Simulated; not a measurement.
Si2OClF2 at 2 levels of theory: results, times and hardware

Si2OClF2 (SMILES O=[Si][Si](F)(F)Cl) has 6 atoms, and is taken here as neutral and with spin multiplicity 2. A run at the r²SCAN-D4/def2-SVP level (96 basis functions) took 3.3 s, on 2 threads of an Intel Xeon Platinum 8488C (Sapphire Rapids).

Neighbour distances: Si–Cl 2.01 Å, Si–Si 2.29 Å, Si–F 1.61 Å, Si–O 1.51 Å. Single points, computed with an electronic-structure code. Settings: unrestricted. Each run used 2 threads of an Intel Xeon Platinum 8488C (Sapphire Rapids).

Method     Basis                    Energy (hartree)  Wall time  Notes
r²SCAN-D4  def2-SVP (96 functions)  −1313.48200       3.3 s      no search from other starts
HF         STO-3G (42 functions)    −1295.73149       2.4 s

No ratio is drawn from the two times, since the runs differ in settings.

The r²SCAN-D4/def2-SVP run was launched with:
    dft run input.yaml --threads 2 --pin off --max-ram 4350MiB --events-out events.jsonl --progress --plain --runs-dir runs

Times are wall-clock times, each measured once on a shared host, where other jobs can slow it. The times of the program are those of a development build of December 2026. Unless noted, its times include a search for a lower state from other starts. Results belong to these settings; their convergence is not shown here.
